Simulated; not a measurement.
# What HF and r²SCAN cost for C2H4F3LiSi

C2H4F3LiSi has 11 atoms, and is taken here as neutral and with spin multiplicity 1. A run at the r²SCAN-D4/def2-SVP level (117 basis functions) finished in 2.9 s, on 2 threads of an Arm Neoverse V1.

Neighbour distances include: Si–F 1.59 to 1.62 Å, Si–C 1.86 Å, Li–Si 2.76 Å, C–C 1.33 Å. Single points, computed with an electronic-structure code. Each run used 2 threads of an Arm Neoverse V1.
- r²SCAN-D4 (def2-SVP, 117 functions; no search from other starts): 2.9 s; energy −674.72662 hartree
- HF (STO-3G, 43 functions): 0.40 s; energy −664.27275 hartree

No ratio is drawn from the two times, since the runs differ in settings.

The r²SCAN-D4/def2-SVP run was launched with `dft run input.yaml --threads 2 --pin off --max-ram 4350MiB --events-out events.jsonl --progress --plain --runs-dir runs`.

Times are wall-clock times, each measured once on a host shared with other jobs, which makes it rough. The program was a development build of December 2026, and later builds may differ in speed. Unless noted, its times include a search for a lower state from other starts. Results belong to these settings; their convergence is not shown here.
